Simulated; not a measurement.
# The cost of calculations on C2H6AlFSi

C2H6AlFSi (SMILES [F][Al]1[CH2]C[SiH2]1) has 11 atoms, and is taken here as neutral and with spin multiplicity 1. A run at the CCSD(T)/def2-SVP level (108 basis functions) finished in 8.1 s, on 2 threads of an Arm Neoverse V2.

Neighbour distances include: Al–Si 2.42 Å, Al–F 1.66 Å, Si–C 1.95 Å, Al–C 1.98 Å. Single points, run with an electronic-structure code. Each one ran with 2 threads of an Arm Neoverse V2.
- MP2 (def2-TZVPP, 261 functions; 13 frozen orbitals): 7.5 s; energy −710.45059 hartree, correlation energy −0.79162 hartree
- CCSD(T) (def2-SVP, 108 functions; 13 frozen orbitals): 8.1 s; energy −709.95137 hartree, correlation energy −0.69370 hartree

No ratio is drawn from the two times, since the runs differ in settings.

Another geometry was used too. Neighbour distances include: Al–Si 2.42 Å, Al–F 1.66 Å, Si–C 1.95 Å, Al–C 2.03 Å. Single point, computed with an electronic-structure code. Settings: def2-SVP (108 functions); no search from other starts. r²SCAN-D4 took 2.2 s on 2 threads of an Arm Neoverse V2. Result: energy −711.18594 hartree.

The CCSD(T)/def2-SVP run was launched with `dft run input.yaml --threads 2 --pin off --max-ram 4350MiB --events-out events.jsonl --progress --plain --runs-dir runs`.

Each time is the wall time of a single run on a host shared with other jobs, which makes it rough. The times of the program are those of a development build of December 2026. Unless noted, its times include a search for a lower state from other starts. The results hold for the settings shown, and need not be converged.
